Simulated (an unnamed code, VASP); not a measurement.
# What r²SCAN cost for Pt2B3

The system is a crystal of composition Pt2B3. A relaxation of cell and atoms at the r²SCAN level (5 atoms, 6×6×4 k mesh) finished in 2.7 min in the unnamed code, on 1 thread of an Intel Xeon at 2.5 GHz (Skylake/Cascade Lake).

Starting cell: 5 atoms, space group P-3m1, edges of 3.623, 3.623 and 4.396 Å, angles of 90°, 90° and 120°, 10.00 Å³ per atom. Relaxation of cell and atoms, run with the unnamed code. Settings: plane waves to 500 eV with PAW; a 6×6×4 k mesh; no spin polarisation. r²SCAN took 2.7 min on 1 thread of an Intel Xeon at 2.5 GHz (Skylake/Cascade Lake). Result: relaxed volume 10.67 Å³/atom, no gap.

Starting cell: 5 atoms, space group P-3m1, edges of 3.617, 3.617 and 4.431 Å, angles of 90°, 90° and 120°, 10.04 Å³ per atom. Relaxation of cell and atoms, run with VASP 6.6.1. Settings: plane waves to 500 eV with PAW (B, Pt); a 6×6×4 k mesh; no spin polarisation; PBEsol with 1 MPI rank on an AMD EPYC (Zen 5). Result: relaxed volume 10.53 Å³/atom, no gap.

The r²SCAN run was launched with `dft run input.yaml --threads 1 --pin off --max-ram 2560MiB --backend cpu --events-out ev --progress --plain --runs-dir out`.

Times are wall-clock times, each measured once on a shared host, where other jobs can slow it. The times of the unnamed code are those of a development build of December 2026. Results belong to these settings; their convergence is not shown here.
